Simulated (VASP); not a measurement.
What PBE and r²SCAN cost for Na2PH3O5

The system is a periodic cell of composition Na2PH3O5. A run at the r²SCAN level (22 atoms, 5×4×3 k mesh) took 27 min in VASP, with 1 MPI rank on an Intel Xeon 6975P-C (Granite Rapids).

Cell: 22 atoms, space group P-1, edges of 5.685, 5.768 and 8.052 Å, angles of 104.3°, 108.6° and 101.7°, 10.50 Å³ per atom. Single points with forces, stress and field gradients, run with VASP 6.6.1. Settings: plane waves to 520 eV with PAW (H, Na_pv, O, P); a 5×4×3 k mesh; no spin polarisation.

Method  Gap (eV)  Pressure (GPa)  Largest force (eV/Å)  Wall time  Hardware
PBE     4.82      0.1             0.140                 11 min     1 MPI rank, Intel Xeon 6975P-C (Granite Rapids)
revPBE  5.04      2.2             0.241                 22 min     1 MPI rank, AMD EPYC 7R13 (Zen 3)
r²SCAN  5.44      −4.6            0.680                 27 min     1 MPI rank, Intel Xeon 6975P-C (Granite Rapids)

No ratio to PBE is drawn for r²SCAN, since the runs differ in settings. From PBE to r²SCAN the gap goes from 4.82 to 5.44 eV. The time of r²SCAN includes a first step with PBE, which took 5.9 min.

Each step of the r²SCAN run was launched with:
    mpirun -np 1 vasp_std > vasp.out

Times are wall-clock times, each measured once on a shared host, where other jobs can slow it. Gaps are read on the k mesh, which can miss the band edges. The results hold for the settings shown, and need not be converged.
